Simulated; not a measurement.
# Ga4H4Se4: results and run times by method

Ga4H4Se4 has 12 atoms, and is taken here with a charge of +1 and with spin multiplicity 2. A run at the PBE0-D4/def2-TZVP level (408 basis functions) finished in 25 s, on one NVIDIA H100 GPU and 2 threads of an AMD EPYC 7R13 (Zen 3).

Neighbour distances: Ga–Se 2.50 to 2.51 Å, Ga–H 1.57 Å. Single points, computed with an electronic-structure code. Settings: def2-TZVP (408 functions); unrestricted; no search from other starts; density fitting. Each run used one NVIDIA H100 GPU and 2 threads of an AMD EPYC 7R13 (Zen 3).

| Method | Energy (hartree) | Wall time | Notes |
| --- | --- | --- | --- |
| PBE-D4 | −17305.54195 | 13 s | started from an earlier run |
| HF | −17294.75875 | 12 s | started from an earlier run |
| PBE0-D4 | −17305.99740 | 25 s |  |

No ratio to PBE-D4 is drawn for PBE0-D4, since the runs differ in settings.

The PBE0-D4 run was launched with `dft run in.yaml --threads 2 --pin off --events-out ev --progress --plain --max-ram 32768MiB --backend cuda --devices 0, --max-vram 18GiB`.

Each time is the wall time of a single run on a shared host, where other jobs can slow it. Other jobs may have used the GPU too. The times of the program are those of a development build of December 2026. The results hold for the settings shown, and need not be converged.
